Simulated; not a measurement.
# CsCoH3: results and run times by method

The system is a crystal of composition CsCoH3. A run at the r²SCAN level (10 atoms, 6×6×8 k mesh) finished in 69 s, on 1 thread of an Intel Xeon Platinum 8488C (Sapphire Rapids).

Cell: 10 atoms, space group P6_3/mmc, edges of 6.253, 6.253 and 4.632 Å, angles of 90°, 90° and 120°, 15.68 Å³ per atom. Single points with forces, stress and populations, computed with an electronic-structure code. Settings: a 6×6×8 k mesh; spin-polarised. Each run used 1 thread of an Intel Xeon Platinum 8488C (Sapphire Rapids).
- PBE (plane waves to 420 eV with PAW; started from an earlier run; also bands on a path, DOS, Bader charges and fields on a grid): 2.7 min; no gap, pressure 0.0 GPa, largest force 0.001 eV/Å, net moment 2.00 μB
- r²SCAN (plane waves to 500 eV with PAW): 69 s; no gap, pressure −0.7 GPa, largest force 0.053 eV/Å, net moment 2.00 μB

No ratio is drawn from the two times, since the runs differ in settings.

The r²SCAN run was launched with `dft run input.yaml --threads 1 --pin off --max-ram 2560MiB --backend cpu --events-out ev --progress --plain --runs-dir out`.

Times are wall-clock times, each measured once on a shared host, where other jobs can slow it. The times of the program are those of a development build of December 2026. With spin, its times can include a search for a lower state. Some runs may not have reached the lowest state. Results belong to these settings; their convergence is not shown here.
